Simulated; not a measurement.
# C2H5BS at 6 levels of theory: results, times and hardware

C2H5BS has 9 atoms, and is taken here as neutral and with spin multiplicity 1. A run at the CCSD(T)/def2-TZVPP level (205 basis functions) needed 62 s, on 2 threads of an Arm Neoverse V2. Every run below took under five minutes.

Neighbour distances include: C–S 1.72 Å, C–C 1.35 Å, B–C 1.52 Å, S–H 1.34 Å. Single points, computed with an electronic-structure code. Settings: def2-TZVPP (205 functions). Hardware for each run: 2 threads of an Arm Neoverse V2.
- PBE-D4: 2.3 s; energy −501.95170 hartree
- r²SCAN-D4: 4.3 s; energy −502.17600 hartree
- B3LYP-D4: 2.7 s; energy −502.31065 hartree
- PBE0-D4: 2.8 s; energy −501.99899 hartree, HOMO–LUMO gap 4.86 eV
- ωB97M-V: 9.0 s; energy −502.18834 hartree
- CCSD(T) (8 frozen orbitals): 62 s; energy −501.54813 hartree, correlation energy −0.67646 hartree

With matching settings and hardware, r²SCAN-D4 took about 1.9 times as long as PBE-D4, ωB97M-V about 3.9 times and CCSD(T) about 27 times.

The CCSD(T) run was launched with `dft run in.yaml --threads 2 --pin off --events-out ev --progress --plain --max-ram 4352MiB`.

Times are wall-clock times, each measured once on a shared host, where other jobs can slow it. The program was a development build of December 2026, and later builds may differ in speed. Unless noted, its times include a search for a lower state from other starts. Results belong to these settings; their convergence is not shown here.
